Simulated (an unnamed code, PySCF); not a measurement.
# What KT3 cost for C5H12O

C5H12O (SMILES CCC(C)OC) has 18 atoms, and is taken here as neutral and with spin multiplicity 1.

Neighbour distances: C–O 1.40 to 1.42 Å, C–C 1.52 Å, C–H 1.09 to 1.10 Å. NMR calculations, run with PySCF 2.14.0 (with in-house routines). Settings: pcSseg-2 (384 functions); density fitting. Hardware for each run: 2 threads of an AMD EPYC.

| Method | Mean C shielding (ppm) | Mean H shielding (ppm) | HOMO–LUMO gap (eV) | Wall time | Notes |
| --- | --- | --- | --- | --- | --- |
| KT3 | 140.4 | 29.75 | 5.78 | 2.1 min |  |
| B97-2 | 142.8 | 29.80 | 7.78 | 1.9 min |  |
| PBE0 | 143.4 | 29.69 | 8.02 | 2.1 min | also field gradients |
| ωB97X-D | 143.6 | 29.80 | 11.60 | 2.5 min |  |

At the same numerical settings on the same kind of machine, ωB97X-D took about 1.2 times as long as KT3. No ratio to KT3 is drawn for PBE0, since the runs differ in settings.

Another geometry was used too. Neighbour distances: C–O 1.41 to 1.43 Å, C–C 1.53 Å, C–H 1.11 to 1.12 Å. Single points, run with the unnamed code. Hardware for each run: 2 threads of an Intel Xeon at 2.7 GHz.

| Method | Basis | Energy (hartree) | Correlation energy (hartree) | Notes |
| --- | --- | --- | --- | --- |
| MP2 | def2-TZVPP (354 functions) | −272.40228 | −1.12272 | 6 frozen orbitals |
| CCSD(T) | def2-SVP (144 functions) | −271.99267 | −1.01538 | 6 frozen orbitals |

Another geometry was used too. Neighbour distances: C–O 1.40 to 1.42 Å, C–C 1.52 to 1.53 Å, C–H 1.09 to 1.10 Å. Single point, run with the unnamed code. Settings: def2-SVP (144 functions); no search from other starts. r²SCAN-D4 result: energy −272.60163 hartree, HOMO–LUMO gap 7.49 eV.

The MP2/def2-TZVPP run was launched with `dft run input.yaml --threads 2 --pin off --max-ram 5220MiB --events-out events.jsonl --progress --plain --runs-dir runs`.

Each time is the wall time of a single run on a shared host, where other jobs can slow it. The results hold for the settings shown, and need not be converged.
